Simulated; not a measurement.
The cost of calculations on C5H4N2O

C5H4N2O (SMILES N#Cc1[nH]ccc1O) has 12 atoms, and is taken here as neutral and with spin multiplicity 1. A run at the CCSD(T)/def2-SVP level (132 basis functions) took 46 s, on 2 threads of an Arm Neoverse V2.

Neighbour distances include: C–O 1.35 Å, C–N 1.16 to 1.39 Å, C–C 1.39 to 1.42 Å, O–H 0.97 Å. Single points, run with an electronic-structure code. Hardware for each run: 2 threads of an Arm Neoverse V2.

Method   Basis                       Energy (hartree)  Correlation energy (hartree)  Wall time  Notes
MP2      def2-TZVPP (304 functions)  −376.94412        −1.40264                      15 s       8 frozen orbitals
CCSD(T)  def2-SVP (132 functions)    −376.33037        −1.21851                      46 s       8 frozen orbitals

No ratio is drawn from the two times, since the runs differ in settings.

Another geometry was used too. Neighbour distances include: C–O 1.35 Å, C–N 1.15 to 1.38 Å, C–C 1.37 to 1.41 Å, O–H 0.96 Å. Single point, computed with an electronic-structure code. Settings: def2-SVP (132 functions); no search from other starts. r²SCAN-D4 took 3.0 s on 2 threads of an Arm Neoverse V2. Result: energy −377.14983 hartree, HOMO–LUMO gap 4.40 eV.

The CCSD(T)/def2-SVP run was launched with:
    dft run input.yaml --threads 2 --pin off --max-ram 5220MiB --events-out events.jsonl --progress --plain --runs-dir runs

Each time is the wall time of a single run on a host shared with other jobs, which makes it rough. The times of the program are those of a development build of December 2026. Unless noted, its times include a search for a lower state from other starts. Results belong to these settings; their convergence is not shown here.
